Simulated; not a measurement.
# Li31InCl32 at 2 levels of theory: results, times and hardware

The system is a supercell of composition Li31InCl32 with a charge of +2 per cell. A run at the HSE06 level (64 atoms, 1×1×1 shifted k mesh) took 12 s, on one NVIDIA GB200 GPU and 8 threads of an Arm Neoverse V2. Every run below took under a minute.

Cell: 64 atoms, edges of 10.133 Å, angles of 90°, 16.26 Å³ per atom. Single points with forces, populations and analysis of states, computed with an electronic-structure code. Settings: a 1×1×1 shifted k mesh; no spin polarisation; symmetry off. Each one ran with one NVIDIA GB200 GPU and 8 threads of an Arm Neoverse V2.
- r²SCAN (plane waves to 500 eV with PAW): 3.9 s; gap 4.03 eV, largest force 0.037 eV/Å
- HSE06 (plane waves to 420 eV with PAW): 12 s; gap 4.87 eV, largest force 0.082 eV/Å

No cost ratio is given, since the runs differ in settings.

The HSE06 run was launched with `dft run in.yaml --threads 8 --pin off --max-ram 118750MiB --runs-dir r --events-out ev --progress --plain --backend cuda --devices 0, --max-vram 170GiB`.

Each time is the wall time of a single run on a host shared with other jobs, which makes it rough. Other jobs may have used the GPU too. The program was a development build of December 2026, and later builds may differ in speed. Gaps lie between the cell's highest filled and lowest empty level on the k mesh. Results belong to these settings; their convergence is not shown here.
